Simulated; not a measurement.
# What PBE and PBE0 cost for Al7P7H20

Al7P7H20 has 34 atoms, and is taken here with a charge of −1 and with spin multiplicity 2. A run at the PBE0-D4/def2-TZVP level (638 basis functions) finished in 20 s, on one NVIDIA H100 GPU and 2 threads of an AMD EPYC 7R13 (Zen 3).

Neighbour distances: Al–P 2.37 to 2.48 Å, P–H 1.43 to 1.44 Å, Al–H 1.59 to 1.61 Å. Single points, computed with an electronic-structure code. Settings: def2-TZVP (638 functions); unrestricted; no search from other starts; density fitting. Each run used one NVIDIA H100 GPU and 2 threads of an AMD EPYC 7R13 (Zen 3).

| Method | Energy (hartree) | Wall time | Notes |
| --- | --- | --- | --- |
| PBE-D4 | −4096.95649 | 20 s | started from an earlier run |
| PBE0-D4 | −4097.34484 | 20 s |  |

No ratio is drawn from the two times, since the runs differ in settings. The highest filled level lies above zero in at least one run, where the extra charge is then held only by the finite basis.

The PBE0-D4 run was launched with `dft run in.yaml --threads 2 --pin off --events-out ev --progress --plain --max-ram 32768MiB --backend cuda --devices 0, --max-vram 18GiB`.

Times are wall-clock times, each measured once on a shared host, where other jobs can slow it. Other jobs may have used the GPU too. The program was a development build of December 2026, and later builds may differ in speed. The results hold for the settings shown, and need not be converged.
